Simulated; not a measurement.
# Ga36N36Cl2: results and run times by method

The system is a slab of composition Ga36N36Cl2. A run at the HSE06-D3(BJ) level (74 atoms, 1×1×1 k mesh) needed 3.0 min, on 8 threads of an Intel Xeon Platinum 8259CL (Cascade Lake). Every run below took under five minutes.

Cell: 74 atoms, edges of 9.567, 10.370 and 21.944 Å, angles of 90°. Single points, computed with an electronic-structure code. Settings: a 1×1×1 k mesh; no spin polarisation.
- PBE (plane waves to 420 eV with PAW; also forces): 14 s on 8 threads of an Intel Xeon Platinum 8259CL (Cascade Lake); gap 0.72 eV, largest force 2.429 eV/Å
- PBEsol (plane waves to 420 eV with PAW; also forces): 9.1 s on 8 threads of an Intel Xeon Platinum 8259CL (Cascade Lake); gap 0.71 eV, largest force 2.682 eV/Å
- r²SCAN (plane waves to 500 eV with PAW; also forces): 40 s on 8 threads of an Intel Xeon Platinum 8259CL (Cascade Lake); gap 0.99 eV, largest force 2.847 eV/Å
- HSE06-D3(BJ) (plane waves to 420 eV with PAW): 3.0 min on 8 threads of an Intel Xeon Platinum 8259CL (Cascade Lake); gap 1.79 eV
- HSE06-D3(BJ) (plane waves to 420 eV with PAW): 16 s on one NVIDIA H100 GPU and 4 threads of an AMD EPYC 7R13 (Zen 3); gap 1.79 eV

No ratio to PBE is drawn for r²SCAN, HSE06-D3(BJ) (CPU) or HSE06-D3(BJ) (GPU), since the runs differ in hardware or settings. The gap is 1.07 eV wider with HSE06-D3(BJ) (CPU) than with PBE. The forces show that the atoms are well away from equilibrium.

The HSE06-D3(BJ) (CPU) run was launched with `dft run input.yaml --threads 8 --pin off --max-ram 15360MiB --backend cpu --events-out ev --progress --plain --runs-dir out`.

Times are wall-clock times, each measured once on a host shared with other jobs, which makes it rough. Other jobs may have used the GPU too. The program was a development build of December 2026, and later builds may differ in speed. Gaps lie between the cell's highest filled and lowest empty level on the k mesh. Results belong to these settings; their convergence is not shown here.
